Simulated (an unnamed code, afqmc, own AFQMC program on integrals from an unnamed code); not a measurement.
The cost of calculations on AlNH2

AlNH2 has 4 atoms, and is taken here with a charge of +1 and with spin multiplicity 2. A run at the CCSDT(Q)/cc-pVTZ level (92 basis functions) needed 15 s in the unnamed code, on one NVIDIA H100 GPU and 2 threads of an AMD EPYC 7R13 (Zen 3).

Neighbour distances: Al–N 1.77 Å, N–H 1.01 Å. Single points, run with the unnamed code.

Method    Basis                       Energy (hartree)  Correlation energy (hartree)  Wall time  Hardware                                            Notes
PBE       cc-pVTZ (92 functions)      −297.91302        –                             3.9 s      1 × NVIDIA H100 + 2 threads, AMD EPYC 7R13 (Zen 3)  unrestricted
revPBE    cc-pVTZ (92 functions)      −298.05093        –                             2.0 s      1 × NVIDIA H100 + 2 threads, AMD EPYC 7R13 (Zen 3)  unrestricted
r²SCAN    cc-pVTZ (92 functions)      −298.06057        –                             4.7 s      1 × NVIDIA H100 + 2 threads, AMD EPYC 7R13 (Zen 3)  unrestricted
HF        cc-pVTZ (92 functions)      −297.30645        –                             2.1 s      1 thread, AMD EPYC 7R13 (Zen 3)                     unrestricted
B3LYP     cc-pVTZ (92 functions)      −298.13977        –                             3.1 s      1 × NVIDIA H100 + 2 threads, AMD EPYC 7R13 (Zen 3)  unrestricted
PBE0      cc-pVTZ (92 functions)      −297.93779        –                             3.4 s      1 × NVIDIA H100 + 2 threads, AMD EPYC 7R13 (Zen 3)  unrestricted
ωB97M-V   cc-pVTZ (92 functions)      −298.07917        –                             4.7 s      1 × NVIDIA H100 + 2 threads, AMD EPYC 7R13 (Zen 3)  unrestricted
B2PLYP    cc-pVTZ (92 functions)      −297.96146        –                             2.4 s      1 × NVIDIA H100 + 2 threads, AMD EPYC 7R13 (Zen 3)  6 frozen orbitals; unrestricted
RPA@PBE   cc-pVTZ (92 functions)      −297.71035        −0.42414                      6.0 s      1 × NVIDIA H100 + 2 threads, AMD EPYC 7R13 (Zen 3)  6 frozen orbitals; unrestricted
CCSD(T)   cc-pVTZ (92 functions)      −297.57528        −0.26882                      3.6 s      1 × NVIDIA H100 + 2 threads, AMD EPYC 7R13 (Zen 3)  6 frozen orbitals; unrestricted
CCSD(T)   def2-QZVPP (187 functions)  −297.59936        −0.28402                      13 s       1 × NVIDIA H100 + 1 thread, AMD EPYC 7R13 (Zen 3)   6 frozen orbitals; unrestricted
CCSDT(Q)  cc-pVTZ (92 functions)      −297.57628        −0.26982                      15 s       1 × NVIDIA H100 + 2 threads, AMD EPYC 7R13 (Zen 3)  6 frozen orbitals; unrestricted
CCSDTQ    6-31G (26 functions)        −297.37636        −0.14532                      23 s       1 × NVIDIA H100 + 2 threads, AMD EPYC 7R13 (Zen 3)  6 frozen orbitals; unrestricted
full CI   6-31G (26 functions)        −297.37635        –                             13 s       1 × NVIDIA H100 + 2 threads, AMD EPYC 7R13 (Zen 3)  6 frozen orbitals; restricted open-shell

No ratio to PBE/cc-pVTZ is drawn for the higher levels, because of different hardware or settings or searches for a lower state. CCSDT(Q)/cc-pVTZ lies 1.00 millihartree below CCSD(T)/cc-pVTZ.

The geometry is the same as above. Single point, run with afqmc (an in-house AFQMC program). Settings: cc-pVDZ (42 functions); unrestricted; 9 correlated electrons; integrals made beforehand; AFQMC/HF (phaseless, with the HF trial state; statistical error 0.83 millihartree) on one NVIDIA H100 GPU and 2 threads of an AMD EPYC 7R13 (Zen 3). Result: energy −297.49502 hartree.

The CCSDT(Q)/cc-pVTZ run was launched with:
    dft run in.yaml --threads 2 --pin off --events-out ev --progress --plain --max-ram 16896MiB --backend cuda --devices 0, --max-vram 18GiB

Times are wall-clock times, each measured once on a shared host, where other jobs can slow it. Other jobs may have used the GPU too. The unnamed code was a development build of December 2026, and later builds may differ in speed. Unless noted, its times include a search for a lower state from other starts. Results belong to these settings; their convergence is not shown here.
